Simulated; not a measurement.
# What LDA and CCSD(T) cost for C10H10ClFTi

C10H10ClFTi (SMILES [F][Ti]12345678([Cl])([CH]9[CH]1[CH]2[CH]3[CH]94)[CH]1[CH]5[CH]6[CH]7[CH]18) has 23 atoms, and is taken here as neutral and with spin multiplicity 1. A run at the CCSD(T)/def2-TZVPP level (587 basis functions) finished in 94 s, on one NVIDIA H100 GPU and 11 threads of an AMD EPYC 7R13 (Zen 3).

Neighbour distances include: Ti–Cl 2.33 Å, Ti–F 1.81 Å, Ti–C 2.36 to 2.41 Å, C–C 1.40 to 1.42 Å. Single points, computed with an electronic-structure code. Each one ran with one NVIDIA H100 GPU and 11 threads of an AMD EPYC 7R13 (Zen 3).

| Method | Basis | Energy (hartree) | Correlation energy (hartree) | HOMO–LUMO gap (eV) | Dipole (D) | Wall time | Notes |
| --- | --- | --- | --- | --- | --- | --- | --- |
| LDA | def2-TZVPP (587 functions) | −1789.28886 | – | 2.49 | – | 7.5 s |  |
| BLYP-D4 | def2-TZVPP (587 functions) | −1796.86080 | – | 2.53 | – | 15 s |  |
| B97M-V | def2-TZVPP (587 functions) | −1796.64405 | – | 2.92 | – | 13 s |  |
| r²SCAN-D4 | def2-TZVPP (587 functions) | −1796.66985 | – | 2.85 | 4.10 | 11 s | also forces |
| HSE06-D4 | def2-TZVPP (587 functions) | −1796.03443 | – | 3.88 | – | 8.5 s |  |
| PBE0-D4 | def2-TZVPP (587 functions) | −1796.07850 | – | 4.65 | – | 12 s |  |
| ωB97X-V | def2-TZVPP (587 functions) | −1796.63082 | – | 8.97 | – | 7.0 s |  |
| PBE-QIDH | def2-TZVPP (587 functions) | −1795.80239 | – | – | – | 8.5 s | 21 frozen orbitals |
| MP2 | def2-QZVPP (1090 functions) | −1794.94162 | −2.73923 | – | – | 16 s | 21 frozen orbitals |
| RPA@PBE | def2-TZVPP (587 functions) | −1795.91753 | −3.93570 | – | – | 11 s | 21 frozen orbitals |
| CCSD(T) | def2-TZVPP (587 functions) | −1794.86096 | −2.70549 | – | – | 94 s | 21 frozen orbitals |

No ratio to LDA/def2-TZVPP is drawn for the higher levels, because of different settings or a GPU on a shared host.

The CCSD(T)/def2-TZVPP run was launched with `dft run in.yaml --threads 11 --pin off --events-out ev --progress --plain --max-ram 174080MiB --backend cuda --devices 0, --max-vram 75GiB`.

Times are wall-clock times, each measured once on a host shared with other jobs, which makes it rough. The program was a development build of December 2026, and later builds may differ in speed. Unless noted, its times include a search for a lower state from other starts. Results belong to these settings; their convergence is not shown here.
